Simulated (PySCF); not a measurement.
# CF3ILi: results and run times by method

CF3ILi has 6 atoms, and is taken here with a charge of +1 and with spin multiplicity 1. A run at the PBE0-D3(BJ)/def2-TZVP level (188 basis functions) needed 8.5 s in PySCF, on 1 thread of an Arm Neoverse V1. Every run below took under a minute.

Neighbour distances: C–I 2.12 Å, C–F 1.30 to 1.44 Å, Li–F 1.77 Å. Single points, run with PySCF 2.14.0 (with in-house routines). Settings: def2-TZVP (188 functions); density fitting; core potential. Each run used 1 thread of an Arm Neoverse V1.
- TPSS-D3(BJ): 20 s; energy −642.72194 hartree, HOMO–LUMO gap 4.38 eV
- BHandHLYP: 6.7 s; energy −642.61483 hartree, HOMO–LUMO gap 7.73 eV
- PBE0-D3(BJ): 8.5 s; energy −642.47029 hartree, HOMO–LUMO gap 6.35 eV
- ωB97X-D3(BJ): 8.4 s; energy −642.92147 hartree, HOMO–LUMO gap 10.04 eV

No ratio to TPSS-D3(BJ) is drawn for BHandHLYP, PBE0-D3(BJ) or ωB97X-D3(BJ), since the runs differ in settings.

Times are wall-clock times, each measured once on a shared host, where other jobs can slow it. Results belong to these settings; their convergence is not shown here.
